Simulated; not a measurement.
# C5H7NO3: results and run times by method

C5H7NO3 (SMILES COc1ncoc1OC) has 16 atoms, and is taken here as neutral and with spin multiplicity 1. A run at the CCSD(T)/def2-SVP level (161 basis functions) finished in 3.6 min, on 2 threads of an Intel Xeon at 2.5 GHz (Skylake/Cascade Lake). Every run below took under five minutes.

Neighbour distances: C–O 1.34 to 1.43 Å, C–N 1.31 to 1.38 Å, C–C 1.39 Å, C–H 1.09 to 1.11 Å. Single points, computed with an electronic-structure code. Each one ran with 2 threads of an Intel Xeon at 2.5 GHz (Skylake/Cascade Lake).
- MP2 (def2-TZVPP, 377 functions; 9 frozen orbitals): 60 s; energy −474.28181 hartree, correlation energy −1.71133 hartree
- CCSD(T) (def2-SVP, 161 functions; 9 frozen orbitals): 3.6 min; energy −473.49592 hartree, correlation energy −1.47506 hartree

No ratio is drawn from the two times, since the runs differ in settings.

Another geometry was used too. Neighbour distances: C–O 1.34 to 1.42 Å, C–N 1.29 to 1.36 Å, C–C 1.38 Å, C–H 1.07 to 1.09 Å. Single point, run with an electronic-structure code. Settings: def2-SVP (161 functions); no search from other starts. r²SCAN-D4 took 7.2 s on 2 threads of an Intel Xeon at 2.5 GHz (Skylake/Cascade Lake). Result: energy −474.50493 hartree, HOMO–LUMO gap 4.07 eV.

The CCSD(T)/def2-SVP run was launched with `dft run input.yaml --threads 2 --pin off --max-ram 5220MiB --events-out events.jsonl --progress --plain --runs-dir runs`.

Times are wall-clock times, each measured once on a shared host, where other jobs can slow it. The times of the program are those of a development build of December 2026. Unless noted, its times include a search for a lower state from other starts. Results belong to these settings; their convergence is not shown here.
